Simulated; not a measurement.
# What HF and r²SCAN cost for InSi2HCl2

InSi2HCl2 has 6 atoms, and is taken here as neutral and with spin multiplicity 1. A run at the r²SCAN-D4/def2-SVP level (103 basis functions) took 8.4 s, on 1 thread of an AMD EPYC (Zen 3). Every run below took under ten seconds.

Neighbour distances include: In–Cl 2.54 Å, In–Si 2.87 Å, Si–Cl 2.12 to 2.63 Å, Si–Si 2.38 Å. Single points, computed with an electronic-structure code. Each run used 1 thread of an AMD EPYC (Zen 3).

| Method | Basis | Energy (hartree) | HOMO–LUMO gap (eV) | Wall time | Notes |
| --- | --- | --- | --- | --- | --- |
| r²SCAN-D4 | def2-SVP (103 functions) | −1689.64782 | 1.10 | 8.4 s | no search from other starts; core potential |
| HF | STO-3G (64 functions) | −7163.83589 | – | 3.9 s |  |

No ratio is drawn from the two times, since the runs differ in settings.

The r²SCAN-D4/def2-SVP run was launched with `dft run input.yaml --threads 1 --pin off --max-ram 2610MiB --events-out events.jsonl --progress --plain --runs-dir runs`.

Each time is the wall time of a single run on a host shared with other jobs, which makes it rough. The times of the program are those of a development build of December 2026. Unless noted, its times include a search for a lower state from other starts. The results hold for the settings shown, and need not be converged.
